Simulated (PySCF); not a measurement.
# How long does PBE0 take for C8H14O4?

C8H14O4 (SMILES CC(=O)OC(C)C(C)OC(C)=O) has 26 atoms, and is taken here as neutral and with spin multiplicity 1. An NMR calculation at the PBE0/pcSseg-1 level (274 basis functions) finished in 74 s in PySCF, on 1 thread of an Arm Neoverse V1. Every run below took under five minutes.

Neighbour distances: C–O 1.20 to 1.43 Å, C–C 1.51 to 1.54 Å, C–H 1.09 to 1.10 Å. NMR calculation, run with PySCF 2.14.0 (with in-house routines). Settings: pcSseg-1 (274 functions); density fitting. PBE0 took 74 s on 1 thread of an Arm Neoverse V1. Result: mean C shielding 114.2 ppm, mean H shielding 29.54 ppm, HOMO–LUMO gap 8.30 eV.

Another geometry was used too. Neighbour distances: C–O 1.20 to 1.44 Å, C–C 1.51 to 1.54 Å, C–H 1.09 to 1.10 Å. NMR calculation, run with PySCF 2.14.0 (with in-house routines). Settings: def2-SVP (238 functions); density fitting. OPBE took 89 s on 1 thread of an Arm Neoverse V1. Result: mean C shielding 127.9 ppm, mean H shielding 29.66 ppm, HOMO–LUMO gap 5.37 eV.

Times are wall-clock times, each measured once on a host shared with other jobs, which makes it rough. Results belong to these settings; their convergence is not shown here.
